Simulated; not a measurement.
# Timings for SnGeSiH6: HF and r²SCAN

SnGeSiH6 has 9 atoms, and is taken here as neutral and with spin multiplicity 1. A run at the r²SCAN-D4/def2-SVP level (106 basis functions) finished in 2.3 s, on 2 threads of an AMD EPYC 7R43 (Zen 3). Every run below took under ten seconds.

Neighbour distances include: Sn–Ge 2.75 Å, Ge–Si 2.37 Å, Sn–H 1.77 Å, Ge–H 1.57 Å. Single points, computed with an electronic-structure code. Each one ran with 2 threads of an AMD EPYC 7R43 (Zen 3).

| Method | Basis | Energy (hartree) | HOMO–LUMO gap (eV) | Wall time | Notes |
| --- | --- | --- | --- | --- | --- |
| r²SCAN-D4 | def2-SVP (106 functions) | −2583.98192 | 0.32 | 2.3 s | no search from other starts; core potential |
| HF | STO-3G (60 functions) | −8303.99611 | – | 0.87 s |  |

No ratio is drawn from the two times, since the runs differ in settings.

The r²SCAN-D4/def2-SVP run was launched with `dft run input.yaml --threads 2 --pin off --max-ram 4350MiB --events-out events.jsonl --progress --plain --runs-dir runs`.

Each time is the wall time of a single run on a shared host, where other jobs can slow it. The program was a development build of December 2026, and later builds may differ in speed. Unless noted, its times include a search for a lower state from other starts. Results belong to these settings; their convergence is not shown here.
